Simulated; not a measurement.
Ga33N32: results and run times by method

The system is a supercell of composition Ga33N32 with a charge of −1 per cell. A run at the HSE06 level (65 atoms, 1×1×1 shifted k mesh) needed 23 s, on one NVIDIA GB300 GPU and 8 threads of an Arm Neoverse V2. Every run below took under a minute.

Cell: 65 atoms, edges of 8.996 Å, angles of 90°, 11.20 Å³ per atom. Single point with forces, populations and analysis of states, run with an electronic-structure code. Settings: plane waves to 420 eV with PAW; a 1×1×1 shifted k mesh; no spin polarisation; symmetry off. HSE06 took 23 s on one NVIDIA GB300 GPU and 8 threads of an Arm Neoverse V2. Result: gap 1.55 eV, largest force 0.304 eV/Å.

Starting cell: 65 atoms, edges of 8.996 Å, angles of 90°, 11.20 Å³ per atom. Its atoms' positions may differ from those above. Relaxation of the atoms, run with an electronic-structure code. Further output: populations. Settings: plane waves to 420 eV with PAW; a 1×1×1 shifted k mesh; no spin polarisation; symmetry off. PBEsol took 24 s on one NVIDIA GB300 GPU and 8 threads of an Arm Neoverse V2. Result: gap 0.81 eV.

The HSE06 run was launched with:
    dft run in.yaml --threads 8 --pin off --max-ram 118750MiB --runs-dir r --events-out ev --progress --plain --backend cuda --devices 0,

Times are wall-clock times, each measured once on a host shared with other jobs, which makes it rough. Other jobs may have used the GPU too. The program was a development build of December 2026, and later builds may differ in speed. Gaps lie between the cell's highest filled and lowest empty level on the k mesh. The 1×1×1 mesh is coarse, and a denser one would cost more. The results hold for the settings shown, and need not be converged.
